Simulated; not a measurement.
# How long does RPA@PBE take for Ni2H4?

Ni2H4 has 6 atoms, and is taken here with a charge of −1 and with spin multiplicity 4, which need not be its ground state. A run at the RPA@PBE/def2-TZVPD level (132 basis functions) needed 4.2 s, on 4 threads of an Arm Neoverse V2, building on an earlier run.

Neighbour distances: Ni–Ni 2.30 Å, Ni–H 1.57 to 1.71 Å. Single points, run with an electronic-structure code. Settings: unrestricted; no search from other starts. Each run used 4 threads of an Arm Neoverse V2.

| Method | Basis | Energy (hartree) | Correlation energy (hartree) | Wall time | Notes |
| --- | --- | --- | --- | --- | --- |
| LDA | def2-TZVPD (132 functions) | −3013.74918 | – | 2.6 s | started from an earlier run |
| PBE-D4 | def2-TZVPD (132 functions) | −3018.61641 | – | 4.7 s | started from an earlier run |
| r²SCAN-D4 | def2-TZVPD (132 functions) | −3019.06231 | – | 12 s | started from an earlier run |
| HF | STO-3G (40 functions) | −2982.46994 | – | 0.80 s |  |
| B3LYP-D4 | def2-TZVPD (132 functions) | −3019.17580 | – | 4.6 s | started from an earlier run |
| HSE06-D4 | def2-TZVPD (132 functions) | −3018.56721 | – | 4.6 s | started from an earlier run |
| ωB97M-V | def2-TZVPD (132 functions) | −3018.86071 | – | 83 s | started from an earlier run |
| RPA@PBE | def2-TZVPD (132 functions) | −3017.59986 | −1.92857 | 4.2 s | 10 frozen orbitals; started from an earlier run |

No ratio to PBE-D4/def2-TZVPD is drawn for the higher levels, because of a start from an earlier run. The highest filled level lies above zero in at least one run, where the extra charge is then held only by the finite basis. ⟨S²⟩ of the unrestricted determinant reaches 5.79, against 3.75 for a pure spin state.

The RPA@PBE/def2-TZVPD run was launched with `dft run in.yaml --threads 4 --pin off --events-out ev --progress --plain --max-ram 3916MiB`.

Each time is the wall time of a single run on a shared host, where other jobs can slow it. The times of the program are those of a development build of December 2026. The results hold for the settings shown, and need not be converged.
